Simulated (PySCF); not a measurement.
# HfAlH7O4: results and run times by method

HfAlH7O4 has 13 atoms, and is taken here as neutral and with spin multiplicity 1. A run at the CCSD(T)/def2-SVP level (141 basis functions) needed 8.9 min in PySCF, on 2 threads of an Arm Neoverse V2.

Neighbour distances: Hf–O 1.92 to 1.99 Å, Al–O 1.84 Å, Al–H 1.59 to 1.78 Å, O–H 0.95 to 1.20 Å. The geometry comes from a search for a transition state. Single points, run with PySCF 2.14.0. Settings: density fitting; core potential. Each one ran with 2 threads of an Arm Neoverse V2.

| Method | Basis | Energy (hartree) | Correlation energy (hartree) | HOMO–LUMO gap (eV) | Dipole (D) | Wall time | Notes |
| --- | --- | --- | --- | --- | --- | --- | --- |
| PBE-D4 | def2-TZVPP (320 functions) | −595.52633 | – | 5.11 | 4.42 | 46 s |  |
| SVWN5 | def2-TZVPP (320 functions) | −592.62739 | – | 4.93 | 4.38 | 35 s |  |
| r²SCAN-D4 | def2-TZVPP (320 functions) | −595.81701 | – | 5.86 | 4.48 | 1.8 min |  |
| B3LYP-D4 | def2-TZVPP (320 functions) | −596.02645 | – | 6.69 | 4.41 | 47 s |  |
| PBE0-D4 | def2-TZVPP (320 functions) | −595.51053 | – | 7.14 | 4.42 | 43 s |  |
| ωB97M-V | def2-TZVPP (320 functions) | −595.76481 | – | 10.62 | 4.51 | 2.9 min |  |
| PBE-QIDH | def2-TZVPP (320 functions) | −595.30091 | – | – | – | 47 s | 9 frozen orbitals |
| MP2 | def2-TZVPP (320 functions) | −594.73501 | −1.41059 | – | – | 18 s | 9 frozen orbitals |
| CCSD(T) | def2-SVP (141 functions) | −593.97669 | −1.13756 | – | – | 8.9 min | 9 frozen orbitals |

On like hardware and at like settings, ωB97M-V/def2-TZVPP took about 3.8 times as long as PBE-D4/def2-TZVPP, PBE-QIDH/def2-TZVPP about as long and MP2/def2-TZVPP about 0.39 times. A ratio under one can come from fewer iterations or a quieter host. No ratio to PBE-D4/def2-TZVPP is drawn for CCSD(T)/def2-SVP, since the runs differ in settings.

The CCSD(T)/def2-SVP run was launched with `python input.py`.

Each time is the wall time of a single run on a host shared with other jobs, which makes it rough. Results belong to these settings; their convergence is not shown here.
